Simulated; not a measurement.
# Timings for C3H9NSi3: r²SCAN, CCSD(T) and more

C3H9NSi3 (SMILES C=C[SiH2][SiH]([SiH3])C#N) has 16 atoms, and is taken here as neutral and with spin multiplicity 1. A run at the CCSD(T)/def2-SVP level (155 basis functions) took 75 s, on 2 threads of an Intel Xeon at 2.5 GHz (Skylake/Cascade Lake). Every run below took under five minutes.

Neighbour distances include: Si–Si 2.35 to 2.36 Å, Si–C 1.86 to 1.87 Å, C–N 1.17 Å, C–C 1.34 Å. Single points, run with an electronic-structure code. Each one ran with 2 threads of an Intel Xeon at 2.5 GHz (Skylake/Cascade Lake).
- MP2 (def2-TZVPP, 376 functions; 19 frozen orbitals): 59 s; energy −1041.19526 hartree, correlation energy −1.02791 hartree
- CCSD(T) (def2-SVP, 155 functions; 19 frozen orbitals): 75 s; energy −1040.61979 hartree, correlation energy −0.95583 hartree

No cost ratio is given, since the runs differ in settings.

Another geometry was used too. Neighbour distances include: Si–Si 2.32 to 2.33 Å, Si–C 1.87 to 1.88 Å, C–N 1.15 Å, C–C 1.32 Å. Single point, computed with an electronic-structure code. Settings: def2-SVP (155 functions); no search from other starts. r²SCAN-D4 took 6.0 s on 2 threads of an Intel Xeon at 2.5 GHz (Skylake/Cascade Lake). Result: energy −1042.33395 hartree, HOMO–LUMO gap 5.45 eV.

The CCSD(T)/def2-SVP run was launched with `dft run input.yaml --threads 2 --pin off --max-ram 5220MiB --events-out events.jsonl --progress --plain --runs-dir runs`.

Each time is the wall time of a single run on a shared host, where other jobs can slow it. The times of the program are those of a development build of December 2026. Unless noted, its times include a search for a lower state from other starts. Results belong to these settings; their convergence is not shown here.
